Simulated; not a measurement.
# What r²SCAN and CCSD(T) cost for GaHSO

GaHSO (SMILES [O+]1=[Ga-2][SH+]1) has 4 atoms, and is taken here as neutral and with spin multiplicity 1. A run at the CCSD(T)/def2-TZVPP level (135 basis functions) needed 16 s, on 2 threads of an Arm Neoverse V1. Every run below took under a minute.

Neighbour distances: Ga–S 2.69 Å, Ga–O 1.91 Å, S–O 1.65 Å, S–H 1.35 Å. Single points, run with an electronic-structure code. Each run used 2 threads of an Arm Neoverse V1.

| Method | Basis | Energy (hartree) | Wall time | Notes |
| --- | --- | --- | --- | --- |
| r²SCAN-D4 | def2-SVP (69 functions) | −2398.36540 | 0.97 s | no search from other starts |
| HF | STO-3G (33 functions) | −2368.40269 | 0.58 s |  |

No ratio is drawn from the two times, since the runs differ in settings.

Another geometry was used too. Neighbour distances: Ga–S 2.61 Å, Ga–O 1.91 Å, S–O 1.64 Å, S–H 1.35 Å. Single point, run with an electronic-structure code. Settings: def2-TZVPP (135 functions). CCSD(T) (15 frozen orbitals) took 16 s on 2 threads of an Arm Neoverse V1. Result: energy −2396.93227 hartree, correlation energy −0.66101 hartree.

The CCSD(T)/def2-TZVPP run was launched with `dft run input.yaml --threads 2 --pin off --max-ram 4350MiB --events-out events.jsonl --progress --plain --runs-dir runs`.

Times are wall-clock times, each measured once on a shared host, where other jobs can slow it. The times of the program are those of a development build of December 2026. Unless noted, its times include a search for a lower state from other starts. The results hold for the settings shown, and need not be converged.
